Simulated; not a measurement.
# What r²SCAN and PBE0 cost for CH3AlBrGa

CH3AlBrGa (SMILES [Ga][CH2][AlH][Br]) has 7 atoms, and is taken here as neutral and with spin multiplicity 3, which need not be its ground state. A run at the PBE0/def2-TZVPD level (218 basis functions) took 63 s, on 2 threads of an Intel Xeon at 2.7 GHz. Every run below took under five minutes.

Neighbour distances include: Al–Br 2.29 Å, Ga–C 2.07 Å, Al–C 1.92 Å, Al–H 1.58 Å. Single point, computed with an electronic-structure code. Settings: def2-TZVPD (218 functions); unrestricted. PBE0 took 63 s on 2 threads of an Intel Xeon at 2.7 GHz. Result: energy −4780.63327 hartree.

Another geometry was used too. Neighbour distances include: Al–Br 2.27 Å, Ga–C 2.18 Å, Al–C 1.96 Å, Al–H 1.55 Å. Single point, computed with an electronic-structure code. Settings: def2-SVP (111 functions); unrestricted; no search from other starts. r²SCAN-D4 took 6.0 s on 2 threads of an Intel Xeon at 2.7 GHz. Result: energy −4780.58043 hartree.

The PBE0/def2-TZVPD run was launched with `dft run input.yaml --threads 2 --pin off --max-ram 4350MiB --events-out events.jsonl --progress --plain --runs-dir runs`.

Each time is the wall time of a single run on a host shared with other jobs, which makes it rough. The program was a development build of December 2026, and later builds may differ in speed. Unless noted, its times include a search for a lower state from other starts. Results belong to these settings; their convergence is not shown here.
